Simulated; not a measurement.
# What PBE and r²SCAN cost for Zn4O

The system is a crystal of composition Zn4O. A run at the r²SCAN level (5 atoms, 12×12×4 k mesh) took 21 s, on 1 thread of an Intel Xeon 6975P-C (Granite Rapids).

Cell: 5 atoms, space group P3m1, edges of 3.040, 3.040 and 9.037 Å, angles of 90°, 90° and 120°, 14.46 Å³ per atom. Single points with forces and stress, computed with an electronic-structure code. Settings: a 12×12×4 k mesh; no spin polarisation. Hardware for each run: 1 thread of an Intel Xeon 6975P-C (Granite Rapids).

| Method | Basis | Gap (eV) | Pressure (GPa) | Largest force (eV/Å) | Wall time | Notes |
| --- | --- | --- | --- | --- | --- | --- |
| PBE | PAW, 420 eV | none | 0.0 | 0.000 | 58 s | also bands on a path, DOS, Bader charges, populations and fields on a grid |
| r²SCAN | PAW, 500 eV | none | −4.4 | 0.246 | 21 s |  |

No ratio is drawn from the two times, since the runs differ in settings.

The r²SCAN run was launched with `dft run input.yaml --threads 1 --pin off --max-ram 2560MiB --backend cpu --events-out ev --progress --plain --runs-dir out`.

Each time is the wall time of a single run on a shared host, where other jobs can slow it. The times of the program are those of a development build of December 2026. The results hold for the settings shown, and need not be converged.
